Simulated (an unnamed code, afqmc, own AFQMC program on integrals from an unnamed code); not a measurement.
# P3H: results and run times by method

P3H has 4 atoms, and is taken here as neutral and with spin multiplicity 1. A run at the CCSDT(Q)/cc-pVDZ level (59 basis functions) finished in 4.0 min in the unnamed code, on 1 thread of an Arm Neoverse V1.

Neighbour distances: P–P 1.89 to 2.03 Å, P–H 1.43 Å. Single points, run with the unnamed code.

| Method | Basis | Energy (hartree) | Correlation energy (hartree) | Wall time | Hardware | Notes |
| --- | --- | --- | --- | --- | --- | --- |
| PBE | cc-pVDZ (59 functions) | −1024.14247 | – | 2.3 s | 1 thread, Arm Neoverse V1 | unrestricted |
| r²SCAN | cc-pVDZ (59 functions) | −1024.53183 | – | 4.8 s | 1 thread, Arm Neoverse V1 | unrestricted |
| HF | cc-pVDZ (59 functions) | −1022.72677 | – | 4.4 s | 1 thread, Arm Neoverse V1 | unrestricted |
| B3LYP | cc-pVDZ (59 functions) | −1024.65455 | – | 2.7 s | 1 thread, Arm Neoverse V1 | unrestricted |
| PBE0 | cc-pVDZ (59 functions) | −1024.21740 | – | 3.1 s | 1 thread, Arm Neoverse V1 | unrestricted |
| ωB97M-V | cc-pVDZ (59 functions) | −1024.53832 | – | 13 s | 1 thread, Arm Neoverse V1 | unrestricted |
| B2PLYP | cc-pVDZ (59 functions) | −1024.20993 | – | 6.5 s | 1 thread, Arm Neoverse V1 | 15 frozen orbitals; unrestricted |
| MP2 | cc-pVDZ (59 functions) | −1023.09987 | −0.37662 | 2.3 s | 1 thread, Intel Xeon at 2.5 GHz | no frozen orbitals |
| RPA@PBE | cc-pVDZ (59 functions) | −1023.28233 | −0.59038 | 7.0 s | 1 thread, Intel Xeon at 2.5 GHz | 15 frozen orbitals; unrestricted |
| CCSD(T) | cc-pVDZ (59 functions) | −1023.12893 | −0.40569 | 11 s | 1 thread, Intel Xeon at 2.5 GHz | 15 frozen orbitals; also forces |
| CCSD(T) | def2-TZVPP (140 functions) | −1023.25781 | −0.50395 | 17 s | 1 thread, Arm Neoverse V1 | 15 frozen orbitals |
| CCSDT(Q) | cc-pVDZ (59 functions) | −1023.13285 | −0.40608 | 4.0 min | 1 thread, Arm Neoverse V1 | 15 frozen orbitals; unrestricted |
| full CI | STO-3G (28 functions) | −1011.36041 | – | 22 s | 1 thread, Intel Xeon at 2.5 GHz | 15 frozen orbitals |

No ratio to PBE/cc-pVDZ is drawn for the higher levels, because of different hardware or settings or searches for a lower state. ⟨S²⟩ of the unrestricted determinant reaches 0.59, against 0.00 for a pure spin state. The T1 diagnostic reaches 0.082, so coupled cluster is less dependable here than usual.

The geometry is the same as above. Single point, computed with afqmc (an in-house AFQMC program). Settings: cc-pVDZ (59 functions); unrestricted; 16 correlated electrons; integrals made beforehand. AFQMC/HF (phaseless, with the HF trial state; statistical error 2.96 millihartree) result: energy −1023.12999 hartree.

The CCSDT(Q)/cc-pVDZ run was launched with `dft run in.yaml --threads 1 --pin off --events-out ev --progress --plain --max-ram 1843MiB`.

Each time is the wall time of a single run on a host shared with other jobs, which makes it rough. The times of the unnamed code are those of a development build of December 2026. Unless noted, its times include a search for a lower state from other starts. Results belong to these settings; their convergence is not shown here.
